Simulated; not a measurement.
# The cost of calculations on BGeH5O

BGeH5O (SMILES [BH3-][GeH+][OH]) has 8 atoms, and is taken here as neutral and with spin multiplicity 1. A run at the r²SCAN-D4/def2-SVP level (85 basis functions) took 2.2 s, on 1 thread of an Arm Neoverse V2. Every run below took under ten seconds.

Neighbour distances include: Ge–O 1.75 Å, B–Ge 2.17 Å, Ge–H 1.63 Å, O–H 0.96 Å. Single points, computed with an electronic-structure code. Each run used 1 thread of an Arm Neoverse V2.
- r²SCAN-D4 (def2-SVP, 85 functions; no search from other starts): 2.2 s; energy −2179.64861 hartree
- HF (STO-3G, 33 functions): 0.18 s; energy −2152.82198 hartree

No ratio is drawn from the two times, since the runs differ in settings.

The r²SCAN-D4/def2-SVP run was launched with `dft run input.yaml --threads 1 --pin off --max-ram 2610MiB --events-out events.jsonl --progress --plain --runs-dir runs`.

Times are wall-clock times, each measured once on a host shared with other jobs, which makes it rough. The program was a development build of December 2026, and later builds may differ in speed. Unless noted, its times include a search for a lower state from other starts. Results belong to these settings; their convergence is not shown here.
